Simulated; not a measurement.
# The cost of calculations on CH5B2N

CH5B2N (SMILES B=[N+]1[BH2-]C1) has 9 atoms, and is taken here as neutral and with spin multiplicity 1. A run at the r²SCAN-D4/def2-SVP level (81 basis functions) took 1.8 s, on 2 threads of an Intel Xeon at 2.5 GHz (Skylake/Cascade Lake). Every run below took under ten seconds.

Neighbour distances include: C–N 1.42 Å, B–N 1.25 to 1.74 Å, B–C 1.56 Å, C–H 1.09 Å. Single points, computed with an electronic-structure code. Hardware for each run: 2 threads of an Intel Xeon at 2.5 GHz (Skylake/Cascade Lake).

| Method | Basis | Energy (hartree) | HOMO–LUMO gap (eV) | Wall time | Notes |
| --- | --- | --- | --- | --- | --- |
| r²SCAN-D4 | def2-SVP (81 functions) | −145.32606 | 5.74 | 1.8 s | no search from other starts |
| HF | STO-3G (25 functions) | −142.77388 | – | 0.31 s |  |

No cost ratio is given, since the runs differ in settings.

The r²SCAN-D4/def2-SVP run was launched with `dft run input.yaml --threads 2 --pin off --max-ram 4350MiB --events-out events.jsonl --progress --plain --runs-dir runs`.

Each time is the wall time of a single run on a host shared with other jobs, which makes it rough. The program was a development build of December 2026, and later builds may differ in speed. Unless noted, its times include a search for a lower state from other starts. Results belong to these settings; their convergence is not shown here.
